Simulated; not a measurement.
# BSiH4OCl at 3 levels of theory: results, times and hardware

BSiH4OCl (SMILES OB[SiH2]Cl) has 8 atoms, and is taken here as neutral and with spin multiplicity 1. A geometry optimisation at the PBE0/cc-pVDZ level (84 basis functions) took 94 s, on 1 thread of an Arm Neoverse V1.

Neighbour distances at the start include: Si–Cl 2.11 Å, B–Si 1.93 Å, B–O 1.40 Å, Si–H 1.42 to 1.52 Å. Geometry optimisations, run with an electronic-structure code.
- LDA (def2-SVP, 84 functions; no search from other starts): 31 s on 1 thread of an Arm Neoverse V1; energy −848.42681 hartree, dipole 3.19 D
- B3LYP-D4 (6-31G*, 76 functions): 54 s on 1 thread of an Intel Xeon 6975P-C (Granite Rapids); energy −852.25296 hartree, dipole 2.66 D
- PBE0 (cc-pVDZ, 84 functions): 94 s on 1 thread of an Arm Neoverse V1; energy −851.86159 hartree, dipole 3.39 D

No ratio to LDA/def2-SVP is drawn for B3LYP-D4/6-31G* or PBE0/cc-pVDZ, since the runs differ in hardware or settings.

The PBE0/cc-pVDZ run was launched with `dft run input.yaml --threads 1 --pin off --max-ram 2048MiB --backend cpu --events-out ev --progress --plain --runs-dir out`.

Each time is the wall time of a single run on a shared host, where other jobs can slow it. The program was a development build of December 2026, and later builds may differ in speed. Unless noted, its times include a search for a lower state from other starts. The results hold for the settings shown, and need not be converged.
